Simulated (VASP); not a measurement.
# How long does r²SCAN take for SiO2?

The system is a periodic cell of composition SiO2. A run at the r²SCAN level (36 atoms, 3×3×2 k mesh) needed 5.8 min in VASP, on one NVIDIA H100 GPU and 1 MPI rank on an AMD EPYC 7R13 (Zen 3).

Cell: 36 atoms, space group Cmme, edges of 8.749, 8.749 and 9.620 Å, angles of 90°, 90° and 121.5°, 17.44 Å³ per atom. Single points with forces, stress and field gradients, computed with VASP 6.6.1. Settings: plane waves to 520 eV with PAW (O, Si); a 3×3×2 k mesh; no spin polarisation.
- PBE: 68 min with 1 MPI rank on a virtual AMD Turin; gap 5.56 eV, pressure 3.8 GPa, largest force 0.291 eV/Å
- r²SCAN: 5.8 min on one NVIDIA H100 GPU and 1 MPI rank on an AMD EPYC 7R13 (Zen 3); gap 6.20 eV, pressure 0.2 GPa, largest force 0.016 eV/Å

No cost ratio is given, since the runs differ in hardware. From PBE to r²SCAN the gap goes from 5.56 to 6.20 eV. The time of r²SCAN includes a first step with PBE, which took 1.9 min. A busy host probably lengthened the run of PBE.

Each step of the r²SCAN run was launched with `mpirun -np 1 vasp_std > vasp.out`.

Each time is the wall time of a single run on a host shared with other jobs, which makes it rough. Other jobs may have used the GPU too. Gaps are read on the k mesh, which can miss the band edges. The results hold for the settings shown, and need not be converged.
